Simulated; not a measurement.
# Timings for GaPH2F2: HF and r²SCAN

GaPH2F2 has 6 atoms, and is taken here as neutral and with spin multiplicity 1. A run at the r²SCAN-D4/def2-SVP level (88 basis functions) took 1.5 s, on 2 threads of an Arm Neoverse V2. Every run below took under ten seconds.

Neighbour distances: Ga–P 2.64 Å, P–F 1.61 to 1.66 Å, P–H 1.41 Å. No bond of normal length joins GaPHF2 and H, which come within 1.99 Å. Single points, computed with an electronic-structure code. Each one ran with 2 threads of an Arm Neoverse V2.

| Method | Basis | Energy (hartree) | HOMO–LUMO gap (eV) | Wall time | Notes |
| --- | --- | --- | --- | --- | --- |
| r²SCAN-D4 | def2-SVP (88 functions) | −2466.45241 | 3.29 | 1.5 s | no search from other starts |
| HF | STO-3G (39 functions) | −2434.85001 | – | 1.1 s |  |

No ratio is drawn from the two times, since the runs differ in settings.

The r²SCAN-D4/def2-SVP run was launched with `dft run input.yaml --threads 2 --pin off --max-ram 4350MiB --events-out events.jsonl --progress --plain --runs-dir runs`.

Each time is the wall time of a single run on a host shared with other jobs, which makes it rough. The program was a development build of December 2026, and later builds may differ in speed. Unless noted, its times include a search for a lower state from other starts. The results hold for the settings shown, and need not be converged.
